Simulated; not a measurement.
# BSiH6O: results and run times by method

BSiH6O has 9 atoms, and is taken here with a charge of +1 and with spin multiplicity 1. A run at the CCSD(T)/def2-TZVPP level (188 basis functions) needed 24 s, on 2 threads of an Arm Neoverse V2. Every run below took under a minute.

Neighbour distances include: Si–O 1.78 Å, B–O 1.22 Å, Si–H 1.47 Å, B–H 1.17 Å. No bond of normal length joins BSiH4O and H2, which come within 2.60 Å. Single points, computed with an electronic-structure code. Settings: def2-TZVPP (188 functions). Each one ran with 2 threads of an Arm Neoverse V2.
- PBE-D4: 1.2 s; energy −392.67307 hartree
- r²SCAN-D4: 2.5 s; energy −392.87345 hartree
- B3LYP-D4: 1.9 s; energy −393.00618 hartree
- PBE0-D4: 1.8 s; energy −392.71251 hartree, HOMO–LUMO gap 8.47 eV
- ωB97M-V: 6.5 s; energy −392.88906 hartree
- CCSD(T) (7 frozen orbitals): 24 s; energy −392.31675 hartree, correlation energy −0.51165 hartree

On like hardware and at like settings, r²SCAN-D4 took about 2.0 times as long as PBE-D4, ωB97M-V about 5.2 times and CCSD(T) about 19 times.

The CCSD(T) run was launched with `dft run in.yaml --threads 2 --pin off --events-out ev --progress --plain --max-ram 4352MiB`.

Times are wall-clock times, each measured once on a host shared with other jobs, which makes it rough. The times of the program are those of a development build of December 2026. Unless noted, its times include a search for a lower state from other starts. The results hold for the settings shown, and need not be converged.
